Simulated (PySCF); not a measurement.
# NdP10 at 4 levels of theory: results, times and hardware

NdP10 has 11 atoms, and is taken here with a charge of +1 and with spin multiplicity 1. A run at the B3LYP level (213 basis functions) finished in 26 s in PySCF, on 4 threads of an Arm Neoverse V1, building on an earlier run.

Neighbour distances: Nd–P 3.06 to 3.16 Å, P–P 2.14 to 2.15 Å. Single points with forces, run with PySCF 2.14.0. Settings: Nd lcecp-1-SVP with ECP49, P def2-SVP (213 functions); density fitting; 3 f electrons in the core, outside the multiplicity; started from an earlier run. Hardware for each run: 4 threads of an Arm Neoverse V1.

| Method | Energy (hartree) | HOMO–LUMO gap (eV) | Wall time |
| --- | --- | --- | --- |
| HF | −3439.69800 | 7.72 | 20 s |
| B3LYP | −3446.50979 | 2.54 | 26 s |
| CAM-B3LYP | −3446.31942 | 4.98 | 39 s |
| TPSSh | −3446.53518 | 2.02 | 34 s |

No ratio to HF is drawn for B3LYP, CAM-B3LYP or TPSSh, because of a start from an earlier run.

The B3LYP run was launched with `OMP_NUM_THREADS=4 python run.py`.

Times are wall-clock times, each measured once on a shared host, where other jobs can slow it. Results belong to these settings; their convergence is not shown here.
